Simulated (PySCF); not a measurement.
# How long does PBE0 take for C2H3FO4S?

C2H3FO4S (SMILES O=S1(=O)OCC(F)O1) has 11 atoms, and is taken here as neutral and with spin multiplicity 1. An NMR calculation at the PBE0/pcSseg-1 level (158 basis functions) needed 17 s in PySCF, on 1 thread of an Arm Neoverse V1. Every run below took under a minute.

Neighbour distances include: S–O 1.41 to 1.63 Å, C–F 1.37 Å, C–O 1.37 to 1.40 Å, C–C 1.56 Å. NMR calculations with field gradients, run with PySCF 2.14.0 (with in-house routines). Settings: density fitting. Each one ran with 1 thread of an Arm Neoverse V1.
- HCTH407 (6-311G**, 170 functions): 30 s; mean C shielding 98.5 ppm, mean H shielding 26.93 ppm, HOMO–LUMO gap 7.26 eV
- PBE0 (pcSseg-1, 158 functions): 17 s; mean C shielding 97.6 ppm, mean H shielding 26.51 ppm, HOMO–LUMO gap 10.15 eV

No ratio is drawn from the two times, since the runs differ in settings.

Each time is the wall time of a single run on a shared host, where other jobs can slow it. The results hold for the settings shown, and need not be converged.
